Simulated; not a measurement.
# In13Ga3Sb3As13 at 2 levels of theory: results, times and hardware

The system is an interface cell of composition In13Ga3Sb3As13. A run at the HSE06 level (32 atoms, 4×3×1 k mesh) took 46 s, on one NVIDIA GB200 GPU and 8 threads of an Arm Neoverse V2.

Cell: 32 atoms, edges of 4.323, 6.113 and 34.380 Å, angles of 90°. Single point with forces, populations and analysis of states, run with an electronic-structure code. Settings: plane waves to 420 eV with PAW; a 4×3×1 k mesh; no spin polarisation. HSE06 took 46 s on one NVIDIA GB200 GPU and 8 threads of an Arm Neoverse V2. Result: gap 0.15 eV, largest force 0.113 eV/Å.

Another structure of this composition, at the start: 32 atoms, edges of 4.323, 6.113 and 34.373 Å, angles of 90°. Relaxation of the atoms and part of the cell, computed with an electronic-structure code. Further output: populations. Settings: plane waves to 420 eV with PAW; a 6×4×1 k mesh; no spin polarisation. PBEsol took 13 s on one NVIDIA GB200 GPU and 8 threads of an Arm Neoverse V2. Result: gap 0.14 eV.

The HSE06 run was launched with `dft run in.yaml --threads 8 --pin off --max-ram 118750MiB --runs-dir r --events-out ev --progress --plain --backend cuda --devices 0, --max-vram 170GiB`.

Each time is the wall time of a single run on a host shared with other jobs, which makes it rough. Other jobs may have used the GPU too. The times of the program are those of a development build of December 2026. Gaps lie between the cell's highest filled and lowest empty level on the k mesh. Results belong to these settings; their convergence is not shown here.
